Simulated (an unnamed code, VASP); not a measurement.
# TlF at 8 levels of theory: results, times and hardware

The system is a crystal of composition TlF. A run at the G₀W₀@PBE level (2 atoms, 6×6×6 k mesh) needed 95 s in the unnamed code, on one NVIDIA H100 GPU and 2 threads of an AMD EPYC 7R13 (Zen 3).

Cell: 2 atoms, space group Fm-3m, edges of 3.898 Å, angles of 60°, 20.94 Å³ per atom. Single points, run with the unnamed code. Settings: a 6×6×6 k mesh; no spin polarisation.

| Method | Basis | Gap (eV) | Pressure (GPa) | Wall time | Hardware | Notes |
| --- | --- | --- | --- | --- | --- | --- |
| PBE | PAW, 420 eV | 1.94 | 3.6 | 0.53 s | 4 threads, Arm Neoverse V1 | also forces and stress |
| r²SCAN | PAW, 500 eV | 2.27 | 1.2 | 3.1 s | 4 threads, Intel Xeon Platinum 8259CL (Cascade Lake) | also forces, stress and fields on a grid |
| HSE06 | PAW, 420 eV | 2.86 | 3.0 | 80 s | 2 threads, Arm Neoverse V1 | also forces, stress, bands on a path and fields on a grid |
| PBE0 | PAW, 420 eV | 3.52 | 2.8 | 73 s | 2 threads, Arm Neoverse V1 | also forces, stress, bands on a path and fields on a grid |
| G₀W₀@HSE06 | PAW, 420 eV | 3.69 | – | 58 s | 1 × NVIDIA H100 + 2 threads, AMD EPYC 7R13 (Zen 3) | 229 empty bands; screening to 180 eV; contour deformation |
| G₀W₀@PBE | PAW, 420 eV | 3.21 | – | 95 s | 1 × NVIDIA H100 + 2 threads, AMD EPYC 7R13 (Zen 3) | 445 empty bands; screening to 260 eV; contour deformation |
| G₀W₀@PBE0 | PAW, 420 eV | 3.90 | – | 44 s | 1 × NVIDIA H100 + 2 threads, AMD EPYC 7R13 (Zen 3) | 229 empty bands; screening to 180 eV; contour deformation |

No ratio to PBE is drawn for the higher levels, since the runs differ in hardware and settings. From PBE to HSE06 the gap goes from 1.94 to 2.86 eV. The 3.69 eV of G₀W₀@HSE06 is a quasiparticle gap; its starting point has 2.86 eV.

The cell is the same as above. Single points, run with VASP 6.6.1. Settings: no spin polarisation.

| Method | Basis | k mesh | Gap (eV) | Pressure (GPa) | Hardware | Notes |
| --- | --- | --- | --- | --- | --- | --- |
| PBE | PAW (F, Tl_d), 520 eV | 6×6×6 | 1.94 | 3.4 | 1 MPI rank, Intel Xeon 6975P-C (Granite Rapids) | also forces and stress |
| HSE06 | PAW (F, Tl_d), 520 eV | 4×4×4 | 2.86 | 3.0 | 1 MPI rank, Intel Xeon 6975P-C (Granite Rapids) | also forces and stress |
| G₀W₀@r²SCAN | PAW (F_GW, Tl_d_GW), 500 eV | 4×4×4 | 3.21 | – | 1 MPI rank, Intel Xeon Platinum 8488C (Sapphire Rapids) | 41 bands; screening to 60 eV; PRECFOCK = Fast |

The 3.21 eV of G₀W₀@r²SCAN is a quasiparticle gap; its starting point has 2.28 eV.

Starting cell: 2 atoms, space group Fmmm, edges of 4.098, 3.994 and 3.776 Å, angles of 63.6°, 60.8° and 55.6°, 21.63 Å³ per atom. Relaxations of cell and atoms, run with the unnamed code. Settings: an 8×8×8 k mesh; no spin polarisation.

| Method | Basis | Relaxed volume (Å³/atom) | Gap (eV) | Wall time | Hardware |
| --- | --- | --- | --- | --- | --- |
| PBE | all-electron LAPW | 23.00 | 2.25 | 92 s | 1 thread, Arm Neoverse V2 |
| r²SCAN | PAW (an earlier set), 500 eV | 21.57 | 2.39 | 23 s | 2 threads, Intel Xeon Platinum 8259CL (Cascade Lake) |

No ratio is drawn from the two times, since the runs differ in hardware and settings.

The r²SCAN (relaxation) run was launched with `dft run input.yaml --threads 2 --pin off --max-ram 5632MiB --backend cpu --events-out ev --progress --plain --runs-dir out`.

Each time is the wall time of a single run on a host shared with other jobs, which makes it rough. Other jobs may have used the GPU too. The times of the unnamed code are those of a development build of December 2026. Gaps are read on the k mesh, which can miss the band edges. The results hold for the settings shown, and need not be converged.
